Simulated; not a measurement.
# CuS at 3 levels of theory: results, times and hardware

The system is a crystal of composition CuS. A run at the HSE06 level (12 atoms, 6×6×1 k mesh) needed 54 s, on 8 threads of an Arm Neoverse V1. Every run below took under five minutes.

Cell: 12 atoms, space group Cmcm, edges of 3.758, 3.758 and 16.054 Å, angles of 90°, 90° and 120.9°, 16.21 Å³ per atom. Single points with forces and stress, run with an electronic-structure code. Settings: no spin polarisation.
- PBEsol (plane waves to 420 eV with PAW (an earlier set); 16×16×4 mesh): 27 s on 8 threads of an AMD EPYC 7R43 (Zen 3); no gap, pressure 0.0 GPa, largest force 0.017 eV/Å
- r²SCAN (plane waves to 500 eV with PAW (an earlier set); 12×12×4 mesh): 38 s on 8 threads of an AMD EPYC 7R43 (Zen 3); no gap, pressure 2.5 GPa, largest force 0.192 eV/Å
- HSE06 (plane waves to 420 eV with PAW (an earlier set); 6×6×1 mesh): 54 s on 8 threads of an Arm Neoverse V1; no gap, pressure 4.2 GPa, largest force 0.838 eV/Å

No ratio to PBEsol is drawn for r²SCAN or HSE06, since the runs differ in hardware or settings.

Starting cell: 12 atoms, space group Cmcm, edges of 3.815, 3.815 and 16.444 Å, angles of 90°, 90° and 120.5°, 17.18 Å³ per atom. Relaxation of cell and atoms, computed with an electronic-structure code. Settings: plane waves to 500 eV with PAW; a 12×12×2 k mesh; no spin polarisation. r²SCAN took 1.7 min on one NVIDIA H100 GPU and 2 threads of an AMD EPYC 7R13 (Zen 3). Result: relaxed volume 16.74 Å³/atom, no gap.

The HSE06 run was launched with `dft run input.yaml --threads 8 --pin off --max-ram 22528MiB --backend cpu --events-out ev --progress --plain --runs-dir out`.

Each time is the wall time of a single run on a shared host, where other jobs can slow it. Other jobs may have used the GPU too. The times of the program are those of a development build of December 2026. Results belong to these settings; their convergence is not shown here.
